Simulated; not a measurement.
# How long does CCSD(T) take for C2H4Br?

C2H4Br has 7 atoms, and is taken here with a charge of −1 and with spin multiplicity 1. A run at the CCSD(T)/def2-TZVPPD level (199 basis functions) finished in 3.3 min, on 2 threads of an Arm Neoverse V1. Every run below took under five minutes.

Neighbour distances: C–Br 1.72 to 2.28 Å, C–H 1.09 Å. No bond of normal length joins C2H3Br and H, which come within 2.18 Å. Single points, computed with an electronic-structure code. Settings: def2-TZVPPD (199 functions). Each one ran with 2 threads of an Arm Neoverse V1.
- PBE-D4: 3.3 s; energy −2652.04287 hartree
- r²SCAN-D4: 6.5 s; energy −2652.45407 hartree
- B3LYP-D4: 4.1 s; energy −2652.55828 hartree
- PBE0-D4: 3.7 s; energy −2652.10970 hartree, HOMO–LUMO gap 2.87 eV
- ωB97M-V: 15 s; energy −2652.29594 hartree
- CCSD(T) (11 frozen orbitals): 3.3 min; energy −2650.89247 hartree, correlation energy −0.76695 hartree

At the same numerical settings on the same kind of machine, r²SCAN-D4 took about 2.0 times as long as PBE-D4, ωB97M-V about 4.4 times and CCSD(T) about 60 times. The T1 diagnostic reaches 0.056, so coupled cluster is less dependable here than usual.

The CCSD(T) run was launched with `dft run in.yaml --threads 2 --pin off --events-out ev --progress --plain --max-ram 4352MiB`.

Each time is the wall time of a single run on a host shared with other jobs, which makes it rough. The times of the program are those of a development build of December 2026. Unless noted, its times include a search for a lower state from other starts. The results hold for the settings shown, and need not be converged.
